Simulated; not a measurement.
How long does PBE0 take for C3H3F3Se?

C3H3F3Se (SMILES FC1CC(F)(F)[Se]1) has 10 atoms, and is taken here as neutral and with spin multiplicity 3, which need not be its ground state. A run at the PBE0/def2-SVPD level (194 basis functions) needed 12 s, on 4 threads of an Arm Neoverse V1.

Neighbour distances: C–Se 2.00 to 2.01 Å, C–F 1.35 to 1.37 Å, C–C 1.53 to 1.54 Å, C–H 1.11 Å. Single point, computed with an electronic-structure code. Settings: def2-SVPD (194 functions); unrestricted. PBE0 took 12 s on 4 threads of an Arm Neoverse V1. Result: energy −2815.77107 hartree.

Another geometry was used too. Neighbour distances: C–Se 2.00 to 2.01 Å, C–F 1.34 to 1.35 Å, C–C 1.52 to 1.53 Å, C–H 1.09 Å. Single point, run with an electronic-structure code. Settings: def2-SVP (131 functions); unrestricted; no search from other starts. r²SCAN-D4 took 4.5 s on 4 threads of an Arm Neoverse V1. Result: energy −2816.23595 hartree.

The PBE0/def2-SVPD run was launched with:
    dft run input.yaml --threads 4 --pin off --max-ram 7830MiB --events-out events.jsonl --progress --plain --runs-dir runs

Each time is the wall time of a single run on a host shared with other jobs, which makes it rough. The program was a development build of December 2026, and later builds may differ in speed. Unless noted, its times include a search for a lower state from other starts. Results belong to these settings; their convergence is not shown here.
